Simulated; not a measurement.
# Timings for C6H4O3: r²SCAN, CCSD(T) and more

C6H4O3 (SMILES O=CC1=CC(O)=CC1=O) has 13 atoms, and is taken here as neutral and with spin multiplicity 1. A run at the CCSD(T)/def2-SVP level (146 basis functions) needed 75 s, on 2 threads of an Intel Xeon at 2.7 GHz. Every run below took under five minutes.

Neighbour distances: C–O 1.21 to 1.33 Å, C–C 1.35 to 1.53 Å, O–H 0.97 Å, C–H 1.09 to 1.12 Å. Single points, computed with an electronic-structure code. Hardware for each run: 2 threads of an Intel Xeon at 2.7 GHz.
- MP2 (def2-TZVPP, 335 functions; 9 frozen orbitals): 24 s; energy −455.85544 hartree, correlation energy −1.60653 hartree
- CCSD(T) (def2-SVP, 146 functions; 9 frozen orbitals): 75 s; energy −455.10731 hartree, correlation energy −1.38941 hartree

No cost ratio is given, since the runs differ in settings.

Another geometry was used too. Neighbour distances: C–O 1.20 to 1.33 Å, C–C 1.34 to 1.52 Å, O–H 0.97 Å, C–H 1.07 to 1.10 Å. Single point, run with an electronic-structure code. Settings: def2-SVP (146 functions); no search from other starts. r²SCAN-D4 took 2.9 s on 2 threads of an Intel Xeon at 2.7 GHz. Result: energy −456.07811 hartree, HOMO–LUMO gap 1.72 eV.

The CCSD(T)/def2-SVP run was launched with `dft run input.yaml --threads 2 --pin off --max-ram 5220MiB --events-out events.jsonl --progress --plain --runs-dir runs`.

Times are wall-clock times, each measured once on a host shared with other jobs, which makes it rough. The times of the program are those of a development build of December 2026. Unless noted, its times include a search for a lower state from other starts. Results belong to these settings; their convergence is not shown here.
